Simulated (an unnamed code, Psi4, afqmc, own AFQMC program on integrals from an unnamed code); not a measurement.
# The cost of calculations on H3O

H3O has 4 atoms, and is taken here with a charge of +1 and with spin multiplicity 1. A run at the CCSDT(Q)/cc-pVTZ level (72 basis functions) took 30 s in the unnamed code, on 1 thread of an Arm Neoverse V1.

Neighbour distances: O–H 0.98 Å. The geometry need not be a minimum. Single points, run with the unnamed code.

| Method | Basis | Energy (hartree) | Correlation energy (hartree) | HOMO–LUMO gap (eV) | Wall time | Hardware | Notes |
| --- | --- | --- | --- | --- | --- | --- | --- |
| PBE | cc-pVTZ (72 functions) | −76.65112 | – | 10.54 | 0.45 s | 1 thread, Arm Neoverse V1 |  |
| B97M-V | cc-pVTZ (72 functions) | −76.70924 | – | – | 1.9 s | 1 thread, Arm Neoverse V1 |  |
| r²SCAN | cc-pVTZ (72 functions) | −76.69660 | – | – | 1.2 s | 1 thread, Arm Neoverse V1 |  |
| HF | 6-31G* (21 functions) | −76.28909 | – | 22.78 | 0.06 s | 1 thread, Intel Xeon 6975P-C (Granite Rapids) | also forces |
| B3LYP | cc-pVTZ (72 functions) | −76.73771 | – | – | 0.54 s | 1 thread, Arm Neoverse V1 |  |
| PBE0 | cc-pVTZ (72 functions) | −76.65453 | – | 13.65 | 0.48 s | 1 thread, Arm Neoverse V1 |  |
| ωB97M-V | cc-pVTZ (72 functions) | −76.70225 | – | 17.82 | 1.6 s | 1 thread, Arm Neoverse V1 |  |
| PBE-QIDH | cc-pVTZ (72 functions) | −76.64728 | – | – | 0.81 s | 1 thread, Arm Neoverse V1 | 1 frozen orbital |
| MP2 | 6-31++G** (37 functions) | −76.50858 | −0.19821 | – | 0.09 s | 1 thread, Arm Neoverse V1 | 1 frozen orbital; density fitting |
| RPA@PBE | cc-pVTZ (72 functions) | −76.73540 | −0.40409 | – | 0.78 s | 1 thread, Arm Neoverse V1 | 1 frozen orbital |
| MRCISD+Q(2,2) | 6-31G (15 functions) | −76.40599 | – | – | 0.24 s | 1 thread, Arm Neoverse V1 | frozen core |
| CCSD | cc-pVTZ (72 functions) | −76.61872 | −0.27953 | – | 0.63 s | 1 thread, Arm Neoverse V1 | no frozen orbitals |
| CCSD(T) | cc-pVTZ (72 functions) | −76.61137 | −0.27218 | – | 0.66 s | 1 thread, Arm Neoverse V1 | 1 frozen orbital |
| CCSD(T) | def2-QZVPP (147 functions) | −76.63602 | −0.28935 | – | 6.0 s | 1 thread, Arm Neoverse V1 | 1 frozen orbital |
| CCSDT | aug-cc-pVDZ (50 functions) | −76.54517 | −0.22731 | – | 1.9 s | 1 thread, Intel Xeon 6975P-C (Granite Rapids) | 1 frozen orbital |
| CCSDT(Q) | cc-pVTZ (72 functions) | −76.61175 | −0.27256 | – | 30 s | 1 thread, Arm Neoverse V1 | 1 frozen orbital |
| CCSDTQ | 6-31G (15 functions) | −76.40715 | −0.13864 | – | 1.4 s | 1 thread, Arm Neoverse V1 | 1 frozen orbital |
| full CI | 6-31G (15 functions) | −76.40716 | – | – | 1.4 s | 1 thread, Arm Neoverse V1 | 1 frozen orbital |

At the same numerical settings on the same kind of machine, ωB97M-V/cc-pVTZ took about 0.84 times as long as B97M-V/cc-pVTZ, and CCSDT(Q)/cc-pVTZ about 16 times. A ratio under one can come from fewer iterations or a quieter host. No ratio to B97M-V/cc-pVTZ is drawn for the other higher levels, because of different hardware or settings or a very short run. CCSDT(Q)/cc-pVTZ lies 0.38 millihartree below CCSD(T)/cc-pVTZ.

Neighbour distances at the start: O–H 0.98 Å. Geometry optimisations, computed with the unnamed code.

| Method | Basis | Energy (hartree) | Correlation energy (hartree) | Wall time | Hardware | Notes |
| --- | --- | --- | --- | --- | --- | --- |
| PBE-D4 | def2-TZVPP (73 functions) | −76.65562 | – | 2.9 s | 2 threads, AMD EPYC (Zen 3) |  |
| r²SCAN-D4 | def2-TZVPP (73 functions) | −76.70026 | – | 3.8 s | 2 threads, AMD EPYC (Zen 3) |  |
| B3LYP-D4 | def2-TZVPP (73 functions) | −76.74205 | – | 3.1 s | 2 threads, AMD EPYC (Zen 3) |  |
| B2PLYP | def2-TZVPP (73 functions) | −76.68797 | – | 5.9 s | 2 threads, AMD EPYC (Zen 3) | 1 frozen orbital |
| MP2 | def2-TZVPP (73 functions) | −76.59837 | −0.25531 | 11 s | 1 thread, Intel Xeon at 2.5 GHz (Skylake/Cascade Lake) | 1 frozen orbital |
| CCSD(T) | cc-pV(T+d)Z | −76.61149 | −0.27243 | 19 s | 2 threads, Intel Xeon at 2.7 GHz | 1 frozen orbital |

No ratio to PBE-D4/def2-TZVPP is drawn for the higher levels, because of different hardware or settings or possibly different numbers of steps.

Neighbour distances: O–H 0.98 Å. Single point, run with afqmc (an in-house AFQMC program). Settings: def2-TZVP (49 functions); 8 correlated electrons; integrals made beforehand. AFQMC/HF (phaseless, with the HF trial state; statistical error 0.79 millihartree) result: energy −76.60605 hartree.

Neighbour distances: O–H 0.98 Å. Single points, computed with Psi4 1.11. Settings: aug-cc-pVTZ (115 functions).

| Method | Energy (hartree) | Correlation energy (hartree) | HOMO–LUMO gap (eV) | Notes |
| --- | --- | --- | --- | --- |
| PBE | −76.65203 | – | 10.47 |  |
| r²SCAN | −76.69741 | – | 11.90 | also forces |
| HF | −76.33988 | – | 21.22 | also forces |
| ωB97M-V | −76.70313 | – | 17.41 |  |
| B2PLYP | −76.68617 | – | – | 1 frozen orbital; density fitting for correlation |
| MP2 | −76.60009 | −0.26022 | – | 1 frozen orbital |
| MP3 | −76.60672 | −0.26684 | – | 1 frozen orbital |
| CCSD | −76.60821 | −0.26834 | – | 1 frozen orbital |

MP2 gives 97 % of the correlation energy of CCSD.

The CCSDT(Q)/cc-pVTZ run was launched with `dft run in.yaml --threads 1 --pin off --events-out ev --progress --plain --max-ram 2393MiB`.

Times are wall-clock times, each measured once on a shared host, where other jobs can slow it. The unnamed code was a development build of December 2026, and later builds may differ in speed. Unless noted, its times include a search for a lower state from other starts. The results hold for the settings shown, and need not be converged.
